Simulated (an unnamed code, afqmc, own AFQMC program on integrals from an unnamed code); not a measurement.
# How long does full CI take for SiH2?

SiH2 has 3 atoms, and is taken here as neutral and with spin multiplicity 3, which need not be its ground state. A run at the full CI/cc-pVTZ level (62 basis functions) needed 34 s in the unnamed code, on one NVIDIA H100 GPU and 2 threads of an AMD EPYC 7R13 (Zen 3).

No bond of normal length joins H, H and Si, which come within 0.91 Å. The geometry need not be a minimum. Single points, run with the unnamed code.

| Method | Basis | Energy (hartree) | Correlation energy (hartree) | Wall time | Hardware | Notes |
| --- | --- | --- | --- | --- | --- | --- |
| PBE | cc-pVTZ (62 functions) | −290.38426 | – | 1.9 s | 1 thread, AMD EPYC 7R13 (Zen 3) | unrestricted |
| r²SCAN | cc-pVTZ (62 functions) | −290.50578 | – | 3.8 s | 1 thread, AMD EPYC 7R13 (Zen 3) | unrestricted |
| HF | cc-pVTZ (62 functions) | −289.95883 | – | 0.67 s | 1 thread, AMD EPYC 7R13 (Zen 3) | unrestricted |
| B3LYP | cc-pVTZ (62 functions) | −290.55992 | – | 2.7 s | 1 thread, AMD EPYC 7R13 (Zen 3) | unrestricted |
| PBE0 | cc-pVTZ (62 functions) | −290.40997 | – | 2.0 s | 1 thread, AMD EPYC 7R13 (Zen 3) | unrestricted |
| ωB97M-V | cc-pVTZ (62 functions) | −290.50056 | – | 7.0 s | 1 thread, AMD EPYC 7R13 (Zen 3) | unrestricted |
| PBE-QIDH | cc-pVTZ (62 functions) | −290.31796 | – | 1.6 s | 1 thread, AMD EPYC 7R13 (Zen 3) | 5 frozen orbitals; unrestricted |
| MP2 | cc-pVDZ (28 functions) | −290.02902 | −0.08346 | 0.09 s | 1 thread, Arm Neoverse V2 | 5 frozen orbitals; restricted open-shell; no search from other starts |
| RPA@PBE | cc-pVTZ (62 functions) | −290.17634 | −0.22896 | 2.9 s | 1 thread, AMD EPYC 7R13 (Zen 3) | 5 frozen orbitals; unrestricted |
| MRCISD+Q(4,4) | cc-pVTZ (62 functions) | −290.08773 | – | 2.4 s | 1 × NVIDIA H100 + 2 threads, AMD EPYC 7R13 (Zen 3) | frozen core; restricted open-shell |
| CCSD(T) | cc-pVTZ (62 functions) | −290.08610 | −0.12727 | 3.3 s | 1 thread, AMD EPYC 7R13 (Zen 3) | 5 frozen orbitals; unrestricted |
| CCSD(T) | def2-QZVPP (130 functions) | −290.09392 | −0.13214 | 9.0 s | 1 × NVIDIA H100 + 1 thread, AMD EPYC 7R13 (Zen 3) | 5 frozen orbitals; unrestricted |
| CCSDT(Q) | cc-pVTZ (62 functions) | −290.08720 | −0.12836 | 25 s | 1 thread, AMD EPYC 7R13 (Zen 3) | 5 frozen orbitals; unrestricted |
| full CI | cc-pVTZ (62 functions) | −290.08717 | – | 34 s | 1 × NVIDIA H100 + 2 threads, AMD EPYC 7R13 (Zen 3) | 5 frozen orbitals; restricted open-shell |

No ratio to PBE/cc-pVTZ is drawn for the higher levels, because of different hardware or settings or searches for a lower state. CCSDT(Q)/cc-pVTZ lies 1.10 millihartree below CCSD(T)/cc-pVTZ.

The geometry is the same as above. Single point, computed with afqmc (an in-house AFQMC program). Settings: cc-pVTZ (62 functions); unrestricted; 6 correlated electrons; integrals made beforehand; AFQMC/HF (phaseless, with the HF trial state; statistical error 0.71 millihartree). Result: energy −290.08466 hartree.

The full CI/cc-pVTZ run was launched with `dft run in.yaml --threads 2 --pin off --events-out ev --progress --plain --max-ram 34560MiB --backend cuda --devices 0, --max-vram 37GiB`.

Times are wall-clock times, each measured once on a shared host, where other jobs can slow it. Other jobs may have used the GPU too. The times of the unnamed code are those of a development build of December 2026. Unless noted, its times include a search for a lower state from other starts. Results belong to these settings; their convergence is not shown here.
